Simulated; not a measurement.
C2H3F2Si at 11 levels of theory: results, times and hardware

C2H3F2Si (SMILES C=C[Si](F)F) has 8 atoms, and is taken here as neutral and with spin multiplicity 2. A run at the CCSD(T)/def2-TZVPP level (208 basis functions) finished in 3.4 min, on 4 threads of an Intel Xeon Platinum 8259CL (Cascade Lake). Every run below took under five minutes.

Neighbour distances: Si–F 1.60 Å, Si–C 1.85 Å, C–C 1.33 Å, C–H 1.09 Å. Single points, computed with an electronic-structure code. Settings: unrestricted. Each run used 4 threads of an Intel Xeon Platinum 8259CL (Cascade Lake).

Method     Basis                       Energy (hartree)  Correlation energy (hartree)  Dipole (D)  Wall time  Notes
LDA        def2-TZVPP (208 functions)  −564.23173        –                             –           1.4 s
BLYP-D4    def2-TZVPP (208 functions)  −567.35447        –                             –           2.9 s
B97M-V     def2-TZVPP (208 functions)  −567.24233        –                             –           10 s
r²SCAN-D4  def2-TZVPP (208 functions)  −567.23809        –                             2.14        6.0 s      also forces
HSE06-D4   def2-TZVPP (208 functions)  −566.96411        –                             –           5.0 s
LC-ωPBE    def2-TZVPP (208 functions)  −567.12890        –                             –           4.7 s
PBE0-D4    def2-TZVPP (208 functions)  −566.98341        –                             –           4.6 s
PBE-QIDH   def2-TZVPP (208 functions)  −566.85795        –                             –           9.0 s      9 frozen orbitals
MP2        def2-QZVPP (388 functions)  −566.51197        −0.98279                      –           31 s       9 frozen orbitals
RPA@PBE    def2-TZVPP (208 functions)  −566.87848        −1.43672                      –           9.5 s      9 frozen orbitals
CCSD(T)    def2-TZVPP (208 functions)  −566.47165        −0.96533                      –           3.4 min    9 frozen orbitals

No ratio to LDA/def2-TZVPP is drawn for the higher levels, because of different settings or searches for a lower state.

The CCSD(T)/def2-TZVPP run was launched with:
    dft run in.yaml --threads 4 --pin off --events-out ev --progress --plain --max-ram 10444MiB

Each time is the wall time of a single run on a shared host, where other jobs can slow it. The program was a development build of December 2026, and later builds may differ in speed. Unless noted, its times include a search for a lower state from other starts. Results belong to these settings; their convergence is not shown here.
